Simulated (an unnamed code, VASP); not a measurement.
# What PBE and r²SCAN cost for Rb3MgH5

The system is a periodic cell of composition Rb3MgH5. A run at the r²SCAN level (36 atoms, 4×4×3 k mesh) finished in 1.9 min in the unnamed code, on 1 thread of an Intel Xeon 6975P-C (Granite Rapids).

Cell: 36 atoms, space group P4/ncc, edges of 8.072, 8.072 and 12.329 Å, angles of 90°, 22.31 Å³ per atom. Single points with forces, stress, populations and field gradients, run with the unnamed code. Settings: a 4×4×3 k mesh; no spin polarisation. Hardware for each run: 1 thread of an Intel Xeon 6975P-C (Granite Rapids).

| Method | Basis | Gap (eV) | Pressure (GPa) | Largest force (eV/Å) | Wall time |
| --- | --- | --- | --- | --- | --- |
| PBE | PAW, 420 eV | 3.09 | 0.0 | 0.009 | 53 s |
| r²SCAN | PAW, 500 eV | 3.53 | −0.4 | 0.048 | 1.9 min |

No cost ratio is given, since the runs differ in settings.

The cell is the same as above. Single point with forces, stress and field gradients, computed with VASP 6.6.1. Settings: plane waves to 580 eV with PAW (H, Mg, Rb_sv); a 4×4×3 k mesh; no spin polarisation. r²SCAN result: gap 3.53 eV, pressure −0.4 GPa, largest force 0.057 eV/Å.

The r²SCAN (unnamed code) run was launched with `dft run input.yaml --threads 1 --pin off --max-ram 2560MiB --backend cpu --events-out ev --progress --plain --runs-dir out`.

Each time is the wall time of a single run on a shared host, where other jobs can slow it. The times of the unnamed code are those of a development build of December 2026. Gaps are read on the k mesh, which can miss the band edges. The results hold for the settings shown, and need not be converged.
